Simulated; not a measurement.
How long does CCSD(T) take for C2H4BS?

C2H4BS has 8 atoms, and is taken here with a charge of −1 and with spin multiplicity 1. A run at the CCSD(T)/def2-TZVPPD level (230 basis functions) needed 3.0 min, on 2 threads of an Arm Neoverse N1.

Neighbour distances include: C–C 1.22 Å, B–C 1.48 Å, S–H 1.35 Å, C–H 1.11 Å. No bond of normal length joins C2H3B and HS, which come within 2.23 Å. Single points, run with an electronic-structure code. Settings: def2-TZVPPD (230 functions). Each one ran with 2 threads of an Arm Neoverse N1.

Method     Energy (hartree)  Correlation energy (hartree)  HOMO–LUMO gap (eV)  Wall time  Notes
PBE-D4     −501.35656        –                             –                   7.5 s
r²SCAN-D4  −501.57708        –                             –                   14 s
B3LYP-D4   −501.71711        –                             –                   7.0 s
PBE0-D4    −501.39595        –                             1.86                6.5 s
ωB97M-V    −501.59738        –                             –                   20 s
CCSD(T)    −500.95633        −0.67604                      –                   3.0 min    8 frozen orbitals

With matching settings and hardware, r²SCAN-D4 took about 1.9 times as long as PBE-D4, ωB97M-V about 2.6 times and CCSD(T) about 24 times.

The CCSD(T) run was launched with:
    dft run in.yaml --threads 2 --pin off --events-out ev --progress --plain --max-ram 4352MiB

Times are wall-clock times, each measured once on a host shared with other jobs, which makes it rough. The times of the program are those of a development build of December 2026. Unless noted, its times include a search for a lower state from other starts. The results hold for the settings shown, and need not be converged.
